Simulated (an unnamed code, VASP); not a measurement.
# Timings for MgCo: PBE, HSE06 and more

The system is a crystal of composition MgCo. A run at the HSE06 level (2 atoms, 4×4×4 k mesh) finished in 3.1 min in VASP, with 1 MPI rank on an Intel Xeon Platinum 8375C (Ice Lake).

Cell: 2 atoms, space group Pm-3m, edges of 2.992 Å, angles of 90°, 13.39 Å³ per atom. Single points, run with VASP 6.6.1. Settings: no spin polarisation.

| Method | Basis | k mesh | Gap (eV) | Pressure (GPa) | Wall time | Hardware | Notes |
| --- | --- | --- | --- | --- | --- | --- | --- |
| PBE | PAW (Co, Mg), 600 eV | 11×11×11 | none | 4.0 | 11 s | 1 MPI rank, AMD EPYC 7R13 (Zen 3) |  |
| HSE06 | PAW (Co, Mg), 520 eV | 4×4×4 | none | −2.4 | 3.1 min | 1 MPI rank, Intel Xeon Platinum 8375C (Ice Lake) | also fields on a grid |

No ratio is drawn from the two times, since the runs differ in hardware and settings. The time of HSE06 includes a first step with PBE, which took 4.7 s.

Starting cell: 2 atoms, space group Pm-3m, edges of 3.053 Å, angles of 90°, 14.23 Å³ per atom. Relaxation of cell and atoms, computed with the unnamed code. Further output: populations. Settings: plane waves to 500 eV with PAW; a 14×14×14 k mesh; spin-polarised; r²SCAN. Result: relaxed volume 14.11 Å³/atom, no gap, net moment 1.18 μB.

Each step of the HSE06 run was launched with `mpirun -np 1 vasp_std > vasp.out`.

Each time is the wall time of a single run on a shared host, where other jobs can slow it. The unnamed code was a development build of December 2026. The 4×4×4 mesh is coarse, and a denser one would cost more. Some runs may not have reached the lowest state. Results belong to these settings; their convergence is not shown here.
